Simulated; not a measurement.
# ZnGeSiH5F: results and run times by method

ZnGeSiH5F (SMILES [F][GeH2][SiH2][ZnH]) has 9 atoms, and is taken here as neutral and with spin multiplicity 1. A run at the CCSD(T)/def2-SVP level (120 basis functions) took 23 s, on 2 threads of an Intel Xeon Platinum 8259CL (Cascade Lake). Every run below took under a minute.

Neighbour distances include: Ge–Si 2.39 Å, Zn–Si 2.43 Å, Ge–F 1.84 Å, Ge–H 1.54 Å. Single points, computed with an electronic-structure code. Hardware for each run: 2 threads of an Intel Xeon Platinum 8259CL (Cascade Lake).
- MP2 (def2-TZVPP, 255 functions; 20 frozen orbitals): 11 s; energy −4246.00403 hartree, correlation energy −1.47679 hartree
- CCSD(T) (def2-SVP, 120 functions; 20 frozen orbitals): 23 s; energy −4244.71578 hartree, correlation energy −0.92478 hartree

No cost ratio is given, since the runs differ in settings.

The CCSD(T)/def2-SVP run was launched with `dft run input.yaml --threads 2 --pin off --max-ram 4350MiB --events-out events.jsonl --progress --plain --runs-dir runs`.

Times are wall-clock times, each measured once on a host shared with other jobs, which makes it rough. The program was a development build of December 2026, and later builds may differ in speed. Unless noted, its times include a search for a lower state from other starts. Results belong to these settings; their convergence is not shown here.
